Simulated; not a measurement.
# Timings for CH3OSSi: HF and r²SCAN

CH3OSSi (SMILES O[Si]1=[S+]C1) has 7 atoms, and is taken here with a charge of +1 and with spin multiplicity 1. A run at the r²SCAN-D4/def2-SVP level (79 basis functions) needed 1.3 s, on 1 thread of an Intel Xeon Platinum 8488C (Sapphire Rapids). Every run below took under ten seconds.

Neighbour distances include: Si–S 2.07 Å, C–S 1.97 Å, Si–O 1.56 Å, Si–C 1.85 Å. Single points, computed with an electronic-structure code. Hardware for each run: 1 thread of an Intel Xeon Platinum 8488C (Sapphire Rapids).
- r²SCAN-D4 (def2-SVP, 79 functions; no search from other starts): 1.3 s; energy −802.11957 hartree
- HF (STO-3G, 31 functions): 0.16 s; energy −791.52925 hartree

No ratio is drawn from the two times, since the runs differ in settings.

The r²SCAN-D4/def2-SVP run was launched with `dft run input.yaml --threads 1 --pin off --max-ram 2610MiB --events-out events.jsonl --progress --plain --runs-dir runs`.

Times are wall-clock times, each measured once on a host shared with other jobs, which makes it rough. The times of the program are those of a development build of December 2026. Unless noted, its times include a search for a lower state from other starts. Results belong to these settings; their convergence is not shown here.
